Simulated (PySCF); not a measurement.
# The cost of calculations on C4H8OSe

C4H8OSe (SMILES COCC(C)=[Se]) has 14 atoms, and is taken here as neutral and with spin multiplicity 1. An NMR calculation at the PBE0/pcSseg-1 level (166 basis functions) finished in 28 s in PySCF, on 1 thread of an Arm Neoverse V2. Every run below took under a minute.

Neighbour distances: C–Se 1.77 Å, C–O 1.40 Å, C–C 1.48 to 1.49 Å, C–H 1.09 to 1.10 Å. NMR calculations, run with PySCF 2.14.0 (with in-house routines). Settings: density fitting. Hardware for each run: 1 thread of an Arm Neoverse V2.

| Method | Basis | Mean C shielding (ppm) | Mean H shielding (ppm) | HOMO–LUMO gap (eV) | Wall time | Notes |
| --- | --- | --- | --- | --- | --- | --- |
| KT3 | pcSseg-1 (166 functions) | 66.2 | 27.69 | 2.16 | 16 s | continuum solvent, acetonitrile |
| HSE06 | 6-31G* (118 functions) | 78.8 | 28.52 | 3.15 | 27 s | also field gradients and a triplet excitation |
| PBE0 | pcSseg-1 (166 functions) | 61.6 | 27.77 | 3.92 | 28 s | also field gradients, a triplet excitation and fields on a grid |

No ratio to KT3/pcSseg-1 is drawn for HSE06/6-31G* or PBE0/pcSseg-1, since the runs differ in settings.

Each time is the wall time of a single run on a shared host, where other jobs can slow it. The results hold for the settings shown, and need not be converged.
